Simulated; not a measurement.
# Timings for CH5KSSn: HF and r²SCAN

CH5KSSn has 9 atoms, and is taken here as neutral and with spin multiplicity 1. A run at the r²SCAN-D4/def2-SVP level (107 basis functions) took 7.2 s, on 2 threads of an Intel Xeon at 2.5 GHz (Skylake/Cascade Lake). Every run below took under ten seconds.

Neighbour distances include: K–Sn 3.39 Å, Sn–S 2.53 Å, K–S 3.05 Å, C–S 1.82 Å. Single points, computed with an electronic-structure code. Hardware for each run: 2 threads of an Intel Xeon at 2.5 GHz (Skylake/Cascade Lake).
- r²SCAN-D4 (def2-SVP, 107 functions; no search from other starts; core potential): 7.2 s; energy −1253.30887 hartree
- HF (STO-3G, 59 functions): 3.9 s; energy −6989.84151 hartree

No ratio is drawn from the two times, since the runs differ in settings.

The r²SCAN-D4/def2-SVP run was launched with `dft run input.yaml --threads 2 --pin off --max-ram 4350MiB --events-out events.jsonl --progress --plain --runs-dir runs`.

Each time is the wall time of a single run on a host shared with other jobs, which makes it rough. The program was a development build of December 2026, and later builds may differ in speed. Unless noted, its times include a search for a lower state from other starts. The results hold for the settings shown, and need not be converged.
